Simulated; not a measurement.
# GaGeNH5Cl: results and run times by method

GaGeNH5Cl has 9 atoms, and is taken here as neutral and with spin multiplicity 1. A run at the r²SCAN-D4/def2-SVP level (121 basis functions) finished in 1.4 s, on 2 threads of an Intel Xeon 6975P-C (Granite Rapids).

Neighbour distances include: Ga–Ge 2.74 Å, Ga–Cl 2.16 Å, Ge–N 1.81 Å, Ge–H 1.67 Å. No bond of normal length joins GaGeNH3Cl, H and H, which come within 0.81 Å. Single points, run with an electronic-structure code. Hardware for each run: 2 threads of an Intel Xeon 6975P-C (Granite Rapids).

| Method | Basis | Energy (hartree) | HOMO–LUMO gap (eV) | Wall time | Notes |
| --- | --- | --- | --- | --- | --- |
| r²SCAN-D4 | def2-SVP (121 functions) | −4519.07039 | 2.82 | 1.4 s | no search from other starts |
| HF | STO-3G (55 functions) | −4463.78870 | – | 1.0 s |  |

No cost ratio is given, since the runs differ in settings.

The r²SCAN-D4/def2-SVP run was launched with `dft run input.yaml --threads 2 --pin off --max-ram 4350MiB --events-out events.jsonl --progress --plain --runs-dir runs`.

Times are wall-clock times, each measured once on a shared host, where other jobs can slow it. The program was a development build of December 2026, and later builds may differ in speed. Unless noted, its times include a search for a lower state from other starts. The results hold for the settings shown, and need not be converged.
